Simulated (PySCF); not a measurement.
How long does PBE0 take for C3H5FO3S?

C3H5FO3S (SMILES CS(=O)(=O)OC=CF) has 13 atoms, and is taken here as neutral and with spin multiplicity 1. An NMR calculation at the PBE0/pcSseg-1 level (168 basis functions) took 16 s in PySCF, on 1 thread of an Arm Neoverse V2. Every run below took under a minute.

Neighbour distances include: S–O 1.42 to 1.63 Å, C–S 1.80 Å, C–F 1.34 Å, C–O 1.36 Å. NMR calculations, computed with PySCF 2.14.0 (with in-house routines). Settings: pcSseg-1 (168 functions); density fitting. Hardware for each run: 1 thread of an Arm Neoverse V2.

Method  Mean C shielding (ppm)  Mean H shielding (ppm)  HOMO–LUMO gap (eV)  Wall time  Notes
KT3     81.1                    27.18                   5.33                27 s       also fields on a grid
PW91    70.8                    27.01                   5.23                22 s
PBE0    75.8                    27.07                   7.56                16 s       also field gradients

No ratio to KT3 is drawn for PBE0, since the runs differ in settings.

Times are wall-clock times, each measured once on a shared host, where other jobs can slow it. The results hold for the settings shown, and need not be converged.
